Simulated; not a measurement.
The cost of calculations on AlSiH3Cl

AlSiH3Cl has 6 atoms, and is taken here as neutral and with spin multiplicity 2. A run at the CCSD(T)/def2-TZVPP level (168 basis functions) needed 78 s, on 2 threads of an Arm Neoverse V2. Every run below took under five minutes.

Neighbour distances include: Al–Cl 2.76 Å, Al–Si 2.35 Å, Cl–H 1.28 Å, Si–H 1.54 Å. Single points, computed with an electronic-structure code. Settings: def2-TZVPP (168 functions); unrestricted. Each one ran with 2 threads of an Arm Neoverse V2.

Method     Energy (hartree)  Correlation energy (hartree)  Wall time  Notes
PBE-D4     −993.39974        –                             4.1 s
r²SCAN-D4  −993.78228        –                             8.5 s
B3LYP-D4   −993.93698        –                             5.5 s
PBE0-D4    −993.48287        –                             5.5 s
ωB97M-V    −993.79531        –                             17 s
CCSD(T)    −992.48936        −0.45209                      78 s       15 frozen orbitals

No ratio to PBE-D4 is drawn for the higher levels, because of different settings or searches for a lower state.

The CCSD(T) run was launched with:
    dft run in.yaml --threads 2 --pin off --events-out ev --progress --plain --max-ram 4352MiB

Times are wall-clock times, each measured once on a host shared with other jobs, which makes it rough. The program was a development build of December 2026, and later builds may differ in speed. Unless noted, its times include a search for a lower state from other starts. The results hold for the settings shown, and need not be converged.
